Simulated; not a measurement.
How long does CCSD(T) take for C2H6GeTe?

C2H6GeTe (SMILES C=C[Te][GeH3]) has 10 atoms, and is taken here as neutral and with spin multiplicity 1. A run at the CCSD(T)/def2-TZVPP level (244 basis functions) needed 5.4 min, on 4 threads of an Arm Neoverse V2. Every run below took under ten minutes.

Neighbour distances include: Ge–Te 2.55 Å, C–Te 2.10 Å, C–C 1.32 Å, Ge–H 1.54 Å. Single points, run with an electronic-structure code. Settings: core potential. Each run used 4 threads of an Arm Neoverse V2.

Method     Basis                       Energy (hartree)  Correlation energy (hartree)  HOMO–LUMO gap (eV)  Dipole (D)  Wall time  Notes
BLYP-D4    def2-TZVPP (244 functions)  −2424.83692       –                             3.38                –           2.5 s
revPBE-D4  def2-TZVPP (244 functions)  −2424.74553       –                             3.49                –           2.5 s
B97M-V     def2-TZVPP (244 functions)  −2424.46490       –                             3.89                –           13 s
r²SCAN-D4  def2-TZVPP (244 functions)  −2424.90700       –                             3.86                0.86        6.5 s      also forces
HSE06-D4   def2-TZVPP (244 functions)  −2424.50872       –                             4.51                –           4.5 s
LC-ωPBE    def2-TZVPP (244 functions)  −2424.56307       –                             9.79                –           3.4 s
PBE0-D4    def2-TZVPP (244 functions)  −2424.51537       –                             5.26                –           4.1 s
B2PLYP     def2-TZVPP (244 functions)  −2424.23754       –                             –                   –           7.5 s      15 frozen orbitals
MP2        def2-QZVPP (465 functions)  −2423.15637       −1.49893                      –                   –           30 s       15 frozen orbitals
RPA@PBE    def2-TZVPP (244 functions)  −2423.11325       −1.56602                      –                   –           8.5 s      15 frozen orbitals
CCSD(T)    def2-TZVPP (244 functions)  −2422.70645       −1.09672                      –                   –           5.4 min    15 frozen orbitals

On like hardware and at like settings, B2PLYP/def2-TZVPP took about 3.0 times as long as BLYP-D4/def2-TZVPP, RPA@PBE/def2-TZVPP about 3.4 times and CCSD(T)/def2-TZVPP about 130 times. No ratio to BLYP-D4/def2-TZVPP is drawn for r²SCAN-D4/def2-TZVPP or MP2/def2-QZVPP, since the runs differ in settings.

The CCSD(T)/def2-TZVPP run was launched with:
    dft run in.yaml --threads 4 --pin off --events-out ev --progress --plain --max-ram 10444MiB

Each time is the wall time of a single run on a host shared with other jobs, which makes it rough. The program was a development build of December 2026, and later builds may differ in speed. Unless noted, its times include a search for a lower state from other starts. Results belong to these settings; their convergence is not shown here.
